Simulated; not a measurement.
# C3H3LiMg: results and run times by method

C3H3LiMg has 8 atoms, and is taken here as neutral and with spin multiplicity 1. A run at the r²SCAN-D4/def2-SVP level (84 basis functions) finished in 2.0 s, on 2 threads of an Arm Neoverse V1. Every run below took under ten seconds.

Neighbour distances: Mg–C 2.15 Å, C–C 1.29 to 1.43 Å, Li–C 2.03 to 2.12 Å, C–H 1.09 to 1.10 Å. Single points, run with an electronic-structure code. Each run used 2 threads of an Arm Neoverse V1.
- r²SCAN-D4 (def2-SVP, 84 functions; no search from other starts): 2.0 s; energy −323.35935 hartree
- HF (STO-3G, 32 functions): 0.14 s; energy −318.22868 hartree

No cost ratio is given, since the runs differ in settings.

The r²SCAN-D4/def2-SVP run was launched with `dft run input.yaml --threads 2 --pin off --max-ram 4350MiB --events-out events.jsonl --progress --plain --runs-dir runs`.

Times are wall-clock times, each measured once on a host shared with other jobs, which makes it rough. The times of the program are those of a development build of December 2026. Unless noted, its times include a search for a lower state from other starts. The results hold for the settings shown, and need not be converged.
